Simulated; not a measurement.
# The cost of calculations on TiNi

The system is a periodic cell of composition TiNi. A run at the HSE06 level (4 atoms, 6×4×4 k mesh) finished in 76 s, on 4 threads of an Intel Xeon Platinum 8259CL (Cascade Lake). Every run below took under ten minutes.

Cell: 4 atoms, edges of 2.881, 3.969 and 4.868 Å, angles of 90°, 107.3° and 90°, 13.28 Å³ per atom. Single points with forces and stress, computed with an electronic-structure code. Settings: no spin polarisation.

| Method | Basis | k mesh | Gap (eV) | Pressure (GPa) | Largest force (eV/Å) | Wall time | Hardware |
| --- | --- | --- | --- | --- | --- | --- | --- |
| PBEsol | PAW (an earlier set), 420 eV | 6×4×4 | none | −0.1 | 0.027 | 3.1 s | 2 threads, Intel Xeon at 2.3 GHz |
| r²SCAN | PAW (an earlier set), 500 eV | 16×10×10 | none | 3.1 | 0.052 | 82 s | 2 threads, Intel Xeon Platinum 8259CL (Cascade Lake) |
| HSE06 | PAW (an earlier set), 420 eV | 6×4×4 | none | 1.8 | 0.132 | 76 s | 4 threads, Intel Xeon Platinum 8259CL (Cascade Lake) |

No ratio to PBEsol is drawn for r²SCAN or HSE06, since the runs differ in hardware or settings.

Starting cell: 4 atoms, space group P2_1/m, edges of 2.892, 3.967 and 4.826 Å, angles of 90°, 105.2° and 90°, 13.35 Å³ per atom. Relaxations of cell and atoms, run with an electronic-structure code. Further output: fields on a grid. Settings: a 16×10×10 k mesh; no spin polarisation.

| Method | Basis | Relaxed volume (Å³/atom) | Gap (eV) | Wall time | Hardware |
| --- | --- | --- | --- | --- | --- |
| LDA | PAW (an earlier set), 420 eV | 12.85 | none | 4.0 min | 2 threads, Intel Xeon Platinum 8259CL (Cascade Lake) |
| r²SCAN | PAW (an earlier set), 500 eV | 13.52 | none | 8.4 min | 2 threads, Arm Neoverse V2 |

No cost ratio is given, since the runs differ in hardware and settings.

The HSE06 run was launched with `dft run input.yaml --threads 4 --pin off --max-ram 10240MiB --backend cpu --events-out ev --progress --plain --runs-dir out`.

Times are wall-clock times, each measured once on a host shared with other jobs, which makes it rough. The times of the program are those of a development build of December 2026. Results belong to these settings; their convergence is not shown here.
